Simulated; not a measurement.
# CH3AuF3P: results and run times by method

CH3AuF3P has 9 atoms, and is taken here as neutral and with spin multiplicity 1. A run at the CCSD(T)/def2-SVP level (121 basis functions) needed 41 s, on 2 threads of an Intel Xeon Platinum 8259CL (Cascade Lake).

Neighbour distances: Au–C 2.01 Å, P–F 1.59 to 1.64 Å, C–H 1.10 Å. No bond of normal length joins CH3Au and PF3, which come within 2.42 Å. Single points, run with an electronic-structure code. Settings: core potential. Each run used 2 threads of an Intel Xeon Platinum 8259CL (Cascade Lake).

| Method | Basis | Energy (hartree) | Correlation energy (hartree) | Wall time | Notes |
| --- | --- | --- | --- | --- | --- |
| MP2 | def2-TZVPP (264 functions) | −815.43226 | −1.72389 | 9.3 s | 9 frozen orbitals |
| CCSD(T) | def2-SVP (121 functions) | −814.36146 | −1.23107 | 41 s | 9 frozen orbitals |

No ratio is drawn from the two times, since the runs differ in settings.

The CCSD(T)/def2-SVP run was launched with `dft run input.yaml --threads 2 --pin off --max-ram 5220MiB --events-out events.jsonl --progress --plain --runs-dir runs`.

Each time is the wall time of a single run on a host shared with other jobs, which makes it rough. The times of the program are those of a development build of December 2026. Unless noted, its times include a search for a lower state from other starts. The results hold for the settings shown, and need not be converged.
